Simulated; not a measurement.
# What PBE and PBE0 cost for ZrCl3F

ZrCl3F has 5 atoms, and is taken here with a charge of +1 and with spin multiplicity 2. A run at the PBE0-D4/def2-TZVP level (182 basis functions) finished in 9.0 s, on 4 threads of an Arm Neoverse V2, building on an earlier run. Every run below took under a minute.

Neighbour distances: Zr–Cl 2.33 Å, Zr–F 1.88 Å. Single points, run with an electronic-structure code. Settings: def2-TZVP (182 functions); unrestricted; no search from other starts; core potential; started from an earlier run. Hardware for each run: 4 threads of an Arm Neoverse V2.

| Method | Energy (hartree) | Wall time |
| --- | --- | --- |
| PBE-D4 | −1526.87879 | 4.0 s |
| r²SCAN-D4 | −1527.40314 | 11 s |
| PBE0-D4 | −1526.93480 | 9.0 s |

No ratio to PBE-D4 is drawn for r²SCAN-D4 or PBE0-D4, because of a start from an earlier run.

The PBE0-D4 run was launched with `dft run in.yaml --threads 4 --pin off --events-out ev --progress --plain --max-ram 3916MiB`.

Times are wall-clock times, each measured once on a host shared with other jobs, which makes it rough. The times of the program are those of a development build of December 2026. Results belong to these settings; their convergence is not shown here.
